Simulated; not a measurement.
# Zn27Se26: results and run times by method

The system is a supercell of composition Zn27Se26 with a charge of −1 per cell. A run at the HSE06 level (53 atoms, 1×1×1 shifted k mesh) needed 2.4 min, on one NVIDIA H100 GPU and 2 threads of an AMD EPYC 7R13 (Zen 3), building on an earlier run. Every run below took under five minutes.

Cell: 53 atoms, edges of 12.017 Å, angles of 60°, 23.15 Å³ per atom. Single points with forces, computed with an electronic-structure code. Settings: spin-polarised; total moment held. Each run used one NVIDIA H100 GPU and 2 threads of an AMD EPYC 7R13 (Zen 3).

| Method | Basis | k mesh | Gap (eV) | Largest force (eV/Å) | Net moment (μB) | Wall time | Notes |
| --- | --- | --- | --- | --- | --- | --- | --- |
| r²SCAN | PAW (an earlier set), 500 eV | 2×2×2 shifted | none | 0.094 | 1.00 | 16 s |  |
| HSE06 | PAW (an earlier set), 420 eV | 1×1×1 shifted | – | 0.501 | – | 2.4 min | started from an earlier run; also populations, field gradients and analysis of states |

No ratio is drawn from the two times, since the runs differ in settings. At one k point in this cell, the results of HSE06 may be off.

Each time is the wall time of a single run on a host shared with other jobs, which makes it rough. Other jobs may have used the GPU too. The times of the program are those of a development build of December 2026. With spin, its times can include a search for a lower state. The results hold for the settings shown, and need not be converged.
